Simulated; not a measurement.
SnSe2: results and run times by method

SnSe2 has 3 atoms, and is taken here with a charge of +1 and with spin multiplicity 2. A run at the PBE0-D4/def2-TZVP level (146 basis functions) took 4.7 s, on 4 threads of an Arm Neoverse V1, building on an earlier run. Every run below took under ten seconds.

Neighbour distances: Sn–Se 2.56 Å, Se–Se 2.46 Å. Single points, run with an electronic-structure code. Settings: def2-TZVP (146 functions); unrestricted; no search from other starts; core potential; started from an earlier run. Each run used 4 threads of an Arm Neoverse V1.

Method     Energy (hartree)  Wall time
PBE-D4     −5016.50645       2.5 s
r²SCAN-D4  −5017.26852       7.0 s
PBE0-D4    −5016.65296       4.7 s

No ratio to PBE-D4 is drawn for r²SCAN-D4 or PBE0-D4, because of a start from an earlier run.

The PBE0-D4 run was launched with:
    dft run in.yaml --threads 4 --pin off --events-out ev --progress --plain --max-ram 3916MiB

Times are wall-clock times, each measured once on a shared host, where other jobs can slow it. The program was a development build of December 2026, and later builds may differ in speed. Results belong to these settings; their convergence is not shown here.
